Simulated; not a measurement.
# What r²SCANh and B97 cost for Ba3O3

Ba3O3 has 6 atoms, and is taken here as neutral and with spin multiplicity 1. A run at the B97/def2-TZVPP level (213 basis functions) finished in 24 s, on 4 threads of an Arm Neoverse V1. Every run below took under a minute.

Neighbour distances: Ba–Ba 3.57 to 4.56 Å, Ba–O 2.09 to 2.76 Å. Single point with forces, computed with an electronic-structure code. Settings: def2-TZVPP (213 functions); density fitting; core potential. B97 took 24 s on 4 threads of an Arm Neoverse V1. Result: energy −302.30242 hartree, dipole 10.44 D.

Another geometry was used too. Neighbour distances: Ba–Ba 3.73 to 4.97 Å, Ba–O 2.23 to 3.02 Å. The geometry need not be a minimum. Single point with forces, computed with an electronic-structure code. Settings: def2-SVP (132 functions); no search from other starts; core potential. r²SCANh took 5.5 s on 4 threads of an Arm Neoverse V1. Result: energy −301.86387 hartree, dipole 11.91 D.

The B97/def2-TZVPP run was launched with `dft run in.yaml --threads 4 --pin off --events-out ev --progress --plain --max-ram 4787MiB`.

Times are wall-clock times, each measured once on a host shared with other jobs, which makes it rough. The times of the program are those of a development build of December 2026. Unless noted, its times include a search for a lower state from other starts. Results belong to these settings; their convergence is not shown here.
